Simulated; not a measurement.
# The cost of calculations on Mg22Ge2F48

The system is a supercell of composition Mg22Ge2F48. A run at the r²SCAN level (72 atoms, 1×1×1 shifted k mesh) took 4.9 s, on one NVIDIA GB300 GPU and 8 threads of an Arm Neoverse V2. Every run below took under a minute.

Cell: 72 atoms, edges of 9.277, 9.277 and 9.187 Å, angles of 90°, 10.98 Å³ per atom. Single point with forces, populations and analysis of states, computed with an electronic-structure code. Settings: plane waves to 500 eV with PAW; a 1×1×1 shifted k mesh; no spin polarisation; symmetry off. r²SCAN took 4.9 s on one NVIDIA GB300 GPU and 8 threads of an Arm Neoverse V2. Result: gap 5.43 eV, largest force 0.119 eV/Å.

Starting cell: 72 atoms, edges of 9.277, 9.277 and 9.187 Å, angles of 90°, 10.98 Å³ per atom. Its atoms' positions may differ from those above. Relaxation of the atoms, run with an electronic-structure code. Further output: populations. Settings: plane waves to 420 eV with PAW; a 1×1×1 shifted k mesh; no spin polarisation; symmetry off. PBEsol took 11 s on one NVIDIA GB300 GPU and 8 threads of an Arm Neoverse V2. Result: gap 4.85 eV.

The r²SCAN run was launched with `dft run in.yaml --threads 8 --pin off --max-ram 118750MiB --runs-dir r --events-out ev --progress --plain --backend cuda --devices 0,`.

Each time is the wall time of a single run on a host shared with other jobs, which makes it rough. Other jobs may have used the GPU too. The times of the program are those of a development build of December 2026. Gaps lie between the cell's highest filled and lowest empty level on the k mesh. Results belong to these settings; their convergence is not shown here.
